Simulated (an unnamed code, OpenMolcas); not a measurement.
# BHCl: results and run times by method

BHCl has 3 atoms, and is taken here as neutral and with spin multiplicity 4, which need not be its ground state. A run at the CCSD(T)/def2-QZVPP level (157 basis functions) finished in 70 s in the unnamed code, on 4 threads of an Arm Neoverse V1.

Neighbour distances: B–Cl 1.71 Å, B–H 1.19 Å. Single points, computed with the unnamed code.

| Method | Basis | Energy (hartree) | Correlation energy (hartree) | Wall time | Hardware | Notes |
| --- | --- | --- | --- | --- | --- | --- |
| BLYP | 6-31G (24 functions) | −485.31143 | – | 0.91 s | 1 thread, AMD EPYC 7R13 (Zen 3) | unrestricted |
| PBE | 6-31G (24 functions) | −485.10125 | – | 0.78 s | 1 thread, AMD EPYC 7R13 (Zen 3) | unrestricted |
| r²SCAN | 6-31G (24 functions) | −485.28954 | – | 1.7 s | 1 thread, AMD EPYC 7R13 (Zen 3) | unrestricted |
| HF | 6-31G (24 functions) | −484.46700 | – | 0.28 s | 1 thread, AMD EPYC 7R13 (Zen 3) | unrestricted |
| B3LYP | 6-31G (24 functions) | −485.34401 | – | 0.55 s | 1 thread, AMD EPYC 7R13 (Zen 3) | unrestricted |
| PBE0 | 6-31G (24 functions) | −485.14083 | – | 0.57 s | 1 thread, AMD EPYC 7R13 (Zen 3) | unrestricted |
| ωB97M-V | 6-31G (24 functions) | −485.27150 | – | 2.5 s | 1 thread, AMD EPYC 7R13 (Zen 3) | unrestricted |
| B2PLYP | 6-31G (24 functions) | −485.10242 | – | 0.88 s | 1 thread, AMD EPYC 7R13 (Zen 3) | 6 frozen orbitals; unrestricted |
| RPA@PBE | 6-31G (24 functions) | −484.61551 | −0.16873 | 1.2 s | 1 thread, AMD EPYC 7R13 (Zen 3) | 6 frozen orbitals; unrestricted |
| CCSD(T) | 6-31G (24 functions) | −484.55261 | −0.08561 | 1.5 s | 1 thread, AMD EPYC 7R13 (Zen 3) | 6 frozen orbitals; unrestricted |
| CCSD(T) | def2-QZVPP (157 functions) | −484.87417 | −0.30897 | 70 s | 4 threads, Arm Neoverse V1 | 6 frozen orbitals; unrestricted |
| CCSDT(Q) | 6-31G (24 functions) | −484.55357 | −0.08656 | 4.2 s | 1 thread, AMD EPYC 7R13 (Zen 3) | 6 frozen orbitals; unrestricted |
| CCSDTQ | 6-31G (24 functions) | −484.55358 | −0.08658 | 23 s | 1 × NVIDIA H100 + 2 threads, AMD EPYC 7R13 (Zen 3) | 6 frozen orbitals; unrestricted |
| full CI | 6-31G (24 functions) | −484.55358 | – | 10 s | 1 × NVIDIA H100 + 2 threads, AMD EPYC 7R13 (Zen 3) | 6 frozen orbitals; restricted open-shell |

No ratio to PBE/6-31G is drawn for the higher levels, because of different hardware or settings or searches for a lower state. CCSDTQ/6-31G lies 0.97 millihartree below CCSD(T)/6-31G. The T1 diagnostic reaches 0.077, so coupled cluster is less dependable here than usual.

Another geometry was used too. Neighbour distances: B–Cl 1.66 Å, B–H 1.17 Å. Single points, computed with OpenMolcas 26.06. Settings: STO-3G (15 functions). Each run used 1 thread of an Arm Neoverse V2.

| Method | Energy (hartree) | Dipole (D) | Notes |
| --- | --- | --- | --- |
| PBE | −479.73999 | 1.01 | unrestricted |
| r²SCAN | −479.97172 | 0.95 | unrestricted |
| HF | −479.21261 | 1.90 | unrestricted |
| PBE0 | −479.81630 | 0.98 | unrestricted |
| CCSD(T) | −479.25033 | – | 6 frozen orbitals; restricted open-shell |

The CCSD(T)/def2-QZVPP run was launched with `dft run in.yaml --threads 4 --pin off --events-out ev --progress --plain --max-ram 9574MiB`.

Each time is the wall time of a single run on a host shared with other jobs, which makes it rough. Other jobs may have used the GPU too. The unnamed code was a development build of December 2026, and later builds may differ in speed. Unless noted, its times include a search for a lower state from other starts. The results hold for the settings shown, and need not be converged.
